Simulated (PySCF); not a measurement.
What PBE0 and B3LYP cost for C3H7BCl2

C3H7BCl2 (SMILES CC(C)B(Cl)Cl) has 13 atoms, and is taken here as neutral and with spin multiplicity 1. An NMR calculation at the B3LYP/pcSseg-1 level (151 basis functions) took 15 s in PySCF, on 1 thread of an Intel Xeon Platinum 8375C (Ice Lake). Every run below took under a minute.

Neighbour distances: B–Cl 1.75 to 1.76 Å, C–C 1.53 Å, B–C 1.57 Å, C–H 1.10 Å. NMR calculations, computed with PySCF 2.14.0 (with in-house routines). Settings: pcSseg-1 (151 functions); density fitting. Each one ran with 1 thread of an Intel Xeon Platinum 8375C (Ice Lake).

Method  Mean C shielding (ppm)  Mean H shielding (ppm)  HOMO–LUMO gap (eV)  Wall time  Notes
B3LYP   155.2                   30.26                   7.02                15 s
PBE0    161.3                   30.15                   7.41                22 s       also field gradients and fields on a grid

No cost ratio is given, since the runs differ in settings.

Times are wall-clock times, each measured once on a shared host, where other jobs can slow it. Results belong to these settings; their convergence is not shown here.
